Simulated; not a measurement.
# The cost of calculations on C3H7BO3Si

C3H7BO3Si (SMILES OB(O)[SiH]1CC=CO1) has 15 atoms, and is taken here as neutral and with spin multiplicity 1. A run at the CCSD(T)/def2-SVP level (151 basis functions) took 52 s, on 2 threads of an Intel Xeon at 2.7 GHz. Every run below took under a minute.

Neighbour distances include: Si–O 1.73 Å, Si–C 1.90 Å, B–Si 2.03 Å, C–O 1.37 Å. Single points, computed with an electronic-structure code. Each run used 2 threads of an Intel Xeon at 2.7 GHz.

| Method | Basis | Energy (hartree) | Correlation energy (hartree) | Wall time | Notes |
| --- | --- | --- | --- | --- | --- |
| MP2 | def2-TZVPP (357 functions) | −657.57509 | −1.40373 | 17 s | 12 frozen orbitals |
| CCSD(T) | def2-SVP (151 functions) | −656.84356 | −1.21455 | 52 s | 12 frozen orbitals |

No cost ratio is given, since the runs differ in settings.

Another geometry was used too. Neighbour distances include: Si–O 1.67 Å, Si–C 1.93 Å, B–Si 1.96 Å, C–O 1.36 Å. Single point, computed with an electronic-structure code. Settings: def2-SVP (151 functions); no search from other starts. r²SCAN-D4 took 3.3 s on 2 threads of an Intel Xeon at 2.7 GHz. Result: energy −658.06151 hartree.

The CCSD(T)/def2-SVP run was launched with `dft run input.yaml --threads 2 --pin off --max-ram 5220MiB --events-out events.jsonl --progress --plain --runs-dir runs`.

Each time is the wall time of a single run on a host shared with other jobs, which makes it rough. The program was a development build of December 2026, and later builds may differ in speed. Unless noted, its times include a search for a lower state from other starts. Results belong to these settings; their convergence is not shown here.
